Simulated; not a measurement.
# SiAsH2 at 13 levels of theory: results, times and hardware

SiAsH2 has 4 atoms, and is taken here as neutral and with spin multiplicity 4, which need not be its ground state. A run at the CCSDT(Q)/cc-pVDZ level (55 basis functions) needed 21 s, on 1 thread of an Arm Neoverse V1. Every run below took under a minute.

Neighbour distances: Si–As 2.42 Å, As–H 1.53 Å. Single points, computed with an electronic-structure code. Settings: unrestricted. Each run used 1 thread of an Arm Neoverse V1.

| Method | Basis | Energy (hartree) | Correlation energy (hartree) | Wall time | Notes |
| --- | --- | --- | --- | --- | --- |
| PBE | cc-pVDZ (55 functions) | −2525.92063 | – | 1.8 s |  |
| r²SCAN | cc-pVDZ (55 functions) | −2526.37167 | – | 4.8 s |  |
| HF | cc-pVDZ (55 functions) | −2524.17118 | – | 1.0 s |  |
| B3LYP | cc-pVDZ (55 functions) | −2526.46565 | – | 2.6 s |  |
| PBE0 | cc-pVDZ (55 functions) | −2526.01487 | – | 2.5 s |  |
| ωB97M-V | cc-pVDZ (55 functions) | −2526.24672 | – | 13 s |  |
| PBE-QIDH | cc-pVDZ (55 functions) | −2525.53679 | – | 3.0 s | 19 frozen orbitals |
| MP2 | def2-SVP (60 functions) | −2524.11038 | −0.28259 | 0.81 s | 14 frozen orbitals |
| RPA@PBE | cc-pVDZ (55 functions) | −2524.46997 | −0.32641 | 2.1 s | 19 frozen orbitals |
| CCSD(T) | cc-pVDZ (55 functions) | −2524.37310 | −0.20192 | 3.1 s | 19 frozen orbitals |
| CCSDT | 6-31G (46 functions) | −2523.91117 | −0.10290 | 5.5 s | 19 frozen orbitals |
| CCSDT(Q) | cc-pVDZ (55 functions) | −2524.37475 | −0.20357 | 21 s | 19 frozen orbitals |

No ratio to PBE/cc-pVDZ is drawn for the higher levels, because of different settings or searches for a lower state. CCSDT(Q)/cc-pVDZ lies 1.65 millihartree below CCSD(T)/cc-pVDZ.

Another geometry was used too. Neighbour distances: Si–As 2.43 Å, As–H 1.50 to 1.61 Å. The geometry need not be a minimum. Single points, computed with an electronic-structure code. Each run used 1 thread of an Arm Neoverse V1.

| Method | Basis | Energy (hartree) | Wall time | Notes |
| --- | --- | --- | --- | --- |
| PBE | cc-pVDZ (55 functions) | −2525.91907 | 1.9 s | unrestricted |
| FIC-NEVPT4(SD)(11,8) | STO-3G (29 functions) | −2495.96589 | 2.6 s | frozen core; restricted open-shell |

No cost ratio is given, since the runs differ in settings.

The CCSDT(Q)/cc-pVDZ run was launched with `dft run in.yaml --threads 1 --pin off --events-out ev --progress --plain --max-ram 2393MiB`.

Times are wall-clock times, each measured once on a shared host, where other jobs can slow it. The times of the program are those of a development build of December 2026. Unless noted, its times include a search for a lower state from other starts. The results hold for the settings shown, and need not be converged.
